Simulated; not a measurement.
The cost of calculations on C6H18N2O2Zr

C6H18N2O2Zr has 29 atoms, and is taken here with a charge of +1 and with spin multiplicity 2. A run at the PBE0/def2-SVP level (261 basis functions) needed 12 s, on 11 threads of an AMD EPYC 7R13 (Zen 3). Every run below took under a minute.

Neighbour distances include: Zr–O 1.95 Å, Zr–N 2.05 Å, Zr–C 3.03 to 3.13 Å, C–N 1.44 to 1.45 Å. Single point with forces, run with an electronic-structure code. Settings: def2-SVPD (384 functions); unrestricted; core potential. ωB97X took 19 s on one NVIDIA H100 GPU and 11 threads of an AMD EPYC 7R13 (Zen 3). Result: energy −545.92079 hartree.

Another geometry was used too. Neighbour distances include: Zr–O 1.79 Å, Zr–N 1.88 Å, Zr–C 2.79 to 2.88 Å, C–N 1.33 Å. The geometry need not be a minimum. Single point, computed with an electronic-structure code. Settings: def2-SVP (261 functions); unrestricted; core potential. PBE0 took 12 s on 11 threads of an AMD EPYC 7R13 (Zen 3). Result: energy −545.17778 hartree.

The PBE0/def2-SVP run was launched with:
    dft run in.yaml --threads 11 --pin off --events-out ev --progress --plain --max-ram 174080MiB --backend cpu

Times are wall-clock times, each measured once on a host shared with other jobs, which makes it rough. The program was a development build of December 2026, and later builds may differ in speed. Unless noted, its times include a search for a lower state from other starts. The results hold for the settings shown, and need not be converged.
